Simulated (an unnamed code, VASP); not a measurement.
# Timings for Na3LiO16Cl4: PBE and r²SCAN

The system is a supercell of composition Na3LiO16Cl4. A run at the r²SCAN level (24 atoms, 3×3×3 k mesh) needed 12 min in VASP, with 1 MPI rank on an Intel Xeon Platinum 8375C (Ice Lake).

Starting cell: 24 atoms, edges of 7.250 Å, angles of 90°, 15.88 Å³ per atom. Relaxation of the atoms, run with the unnamed code. Further output: populations and field gradients. Settings: plane waves to 420 eV with PAW; a 3×3×3 k mesh; no spin polarisation; PBE. Result: gap 4.56 eV.

Cell: 24 atoms, edges of 7.250 Å, angles of 90°, 15.88 Å³ per atom. Its atoms' positions may differ from those above. Single point with forces, stress and field gradients, computed with VASP 6.6.1. Settings: plane waves to 520 eV with PAW (Cl, Li_sv, Na_pv, O); a 3×3×3 k mesh; no spin polarisation. r²SCAN took 12 min with 1 MPI rank on an Intel Xeon Platinum 8375C (Ice Lake). Result: gap 5.22 eV, largest force 0.816 eV/Å.

The forces show that the atoms are well away from equilibrium. The time of r²SCAN includes a first step with PBE, which took 2.4 min.

Each step of the r²SCAN run was launched with `mpirun -np 1 vasp_std > vasp.out`.

Each time is the wall time of a single run on a host shared with other jobs, which makes it rough. The unnamed code was a development build of December 2026. Gaps lie between the cell's highest filled and lowest empty level on the k mesh. The results hold for the settings shown, and need not be converged.
